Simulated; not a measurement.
# What r²SCAN and CCSD(T) cost for GaSiH3OCl

GaSiH3OCl (SMILES Cl[SiH2][OH+][Ga]) has 7 atoms, and is taken here with a charge of +1 and with spin multiplicity 1. A run at the CCSD(T)/def2-SVP level (97 basis functions) took 5.4 s, on 1 thread of an Intel Xeon 6975P-C (Granite Rapids). Every run below took under ten seconds.

Neighbour distances include: Ga–O 2.29 Å, Si–Cl 2.09 Å, Si–O 1.72 Å, Si–H 1.47 Å. Single points, computed with an electronic-structure code. Hardware for each run: 1 thread of an Intel Xeon 6975P-C (Granite Rapids).
- PBE0 (def2-TZVPD, 210 functions; also forces): 9.0 s; energy −2750.89201 hartree, HOMO–LUMO gap 6.93 eV
- MP2 (def2-TZVPP, 205 functions; 20 frozen orbitals): 5.1 s; energy −2748.98740 hartree, correlation energy −0.73546 hartree
- CCSD(T) (def2-SVP, 97 functions; 20 frozen orbitals): 5.4 s; energy −2748.28554 hartree, correlation energy −0.64180 hartree

No ratio to PBE0/def2-TZVPD is drawn for MP2/def2-TZVPP or CCSD(T)/def2-SVP, since the runs differ in settings.

Another geometry was used too. Neighbour distances include: Ga–O 2.18 Å, Si–Cl 1.97 Å, Si–O 1.76 Å, Si–H 1.46 Å. Single point, computed with an electronic-structure code. Settings: def2-SVP (97 functions); no search from other starts. r²SCAN-D4 took 1.6 s on 1 thread of an Intel Xeon 6975P-C (Granite Rapids). Result: energy −2750.78249 hartree, HOMO–LUMO gap 4.93 eV.

The CCSD(T)/def2-SVP run was launched with `dft run input.yaml --threads 1 --pin off --max-ram 2610MiB --events-out events.jsonl --progress --plain --runs-dir runs`.

Times are wall-clock times, each measured once on a host shared with other jobs, which makes it rough. The program was a development build of December 2026, and later builds may differ in speed. Unless noted, its times include a search for a lower state from other starts. The results hold for the settings shown, and need not be converged.
